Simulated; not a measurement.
# CH5AlGeO: results and run times by method

CH5AlGeO has 9 atoms, and is taken here as neutral and with spin multiplicity 1. A run at the CCSD(T)/def2-SVP level (103 basis functions) needed 9.0 s, on 2 threads of an Arm Neoverse V1. Every run below took under a minute.

Neighbour distances include: Al–Ge 2.74 Å, Ge–C 1.93 Å, Al–O 1.74 Å, Al–C 2.02 Å. Single points, computed with an electronic-structure code. Each one ran with 2 threads of an Arm Neoverse V1.
- PBE0 (def2-TZVPD, 219 functions; also forces): 9.9 s; energy −2435.33871 hartree, HOMO–LUMO gap 4.03 eV, dipole 1.03 D
- MP2 (def2-TZVPP, 222 functions; 16 frozen orbitals): 6.3 s; energy −2433.73905 hartree, correlation energy −0.74199 hartree
- CCSD(T) (def2-SVP, 103 functions; 16 frozen orbitals): 9.0 s; energy −2433.17191 hartree, correlation energy −0.66729 hartree

No ratio to PBE0/def2-TZVPD is drawn for MP2/def2-TZVPP or CCSD(T)/def2-SVP, since the runs differ in settings.

The CCSD(T)/def2-SVP run was launched with `dft run input.yaml --threads 2 --pin off --max-ram 4350MiB --events-out events.jsonl --progress --plain --runs-dir runs`.

Times are wall-clock times, each measured once on a shared host, where other jobs can slow it. The times of the program are those of a development build of December 2026. Unless noted, its times include a search for a lower state from other starts. The results hold for the settings shown, and need not be converged.
